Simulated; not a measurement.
The cost of calculations on CH4BrGe

CH4BrGe (SMILES [CH3][GeH][Br]) has 7 atoms, and is taken here as neutral and with spin multiplicity 2. A run at the CCSD(T)/def2-TZVPP level (183 basis functions) took 66 s, on 4 threads of an AMD EPYC 9R45 (Zen 5). Every run below took under five minutes.

Neighbour distances: Ge–Br 2.32 Å, Ge–C 1.96 Å, Ge–H 1.55 Å, C–H 1.09 Å. Single points, run with an electronic-structure code. Settings: unrestricted. Each one ran with 4 threads of an AMD EPYC 9R45 (Zen 5).

Method     Basis                       Energy (hartree)  Correlation energy (hartree)  Dipole (D)  Wall time  Notes
BLYP-D4    def2-TZVPP (183 functions)  −4691.76399       –                             –           0.85 s
revPBE-D4  def2-TZVPP (183 functions)  −4691.32041       –                             –           0.85 s
B97M-V     def2-TZVPP (183 functions)  −4690.84754       –                             –           2.9 s
r²SCAN-D4  def2-TZVPP (183 functions)  −4691.65241       –                             2.36        1.8 s      also forces
HSE06-D4   def2-TZVPP (183 functions)  −4691.09616       –                             –           1.4 s
PBE0-D4    def2-TZVPP (183 functions)  −4691.09390       –                             –           1.3 s
ωB97X-V    def2-TZVPP (183 functions)  −4691.25797       –                             –           3.2 s
PBE-QIDH   def2-TZVPP (183 functions)  −4690.44645       –                             –           1.8 s      19 frozen orbitals
MP2        def2-QZVPP (355 functions)  −4689.39381       −1.27943                      –           7.0 s      19 frozen orbitals
RPA@PBE    def2-TZVPP (183 functions)  −4689.05940       −1.09300                      –           1.6 s      19 frozen orbitals
CCSD(T)    def2-TZVPP (183 functions)  −4688.75837       −0.73716                      –           66 s       19 frozen orbitals

No ratio to BLYP-D4/def2-TZVPP is drawn for the higher levels, because of different settings or searches for a lower state.

The CCSD(T)/def2-TZVPP run was launched with:
    dft run in.yaml --threads 4 --pin off --events-out ev --progress --plain --max-ram 10444MiB

Times are wall-clock times, each measured once on a shared host, where other jobs can slow it. The program was a development build of December 2026, and later builds may differ in speed. Unless noted, its times include a search for a lower state from other starts. The results hold for the settings shown, and need not be converged.
